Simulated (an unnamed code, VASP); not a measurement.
# Timings for Ag16: r²SCAN

The system is an interface cell of composition Ag16. A relaxation of the atoms and part of the cell at the r²SCAN+rVV10 level (16 atoms, 9×9×3 k mesh) needed 2.3 min in the unnamed code, on one NVIDIA H100 GPU and 2 threads of an AMD EPYC 7R13 (Zen 3).

Starting cell: 16 atoms, edges of 2.882, 6.445 and 17.315 Å, angles of 90°, 90° and 102.9°. Relaxation of the atoms and part of the cell, run with the unnamed code. Settings: plane waves to 500 eV with PAW (an earlier set); a 9×9×3 k mesh; no spin polarisation. r²SCAN+rVV10 took 2.3 min on one NVIDIA H100 GPU and 2 threads of an AMD EPYC 7R13 (Zen 3). Result: no gap.

Another structure of this composition: 16 atoms, edges of 2.830, 4.902 and 19.643 Å, angles of 90°, 90° and 106.8°. Single point with forces, stress and fields on a grid, run with VASP 6.6.1. Settings: plane waves to 400 eV with PAW (Ag); a 14×14×3 k mesh; no spin polarisation; LDA. Result: no gap, largest force 0.009 eV/Å.

Each time is the wall time of a single run on a host shared with other jobs, which makes it rough. Other jobs may have used the GPU too. The unnamed code was a development build of December 2026, and later builds may differ in speed. The results hold for the settings shown, and need not be converged.
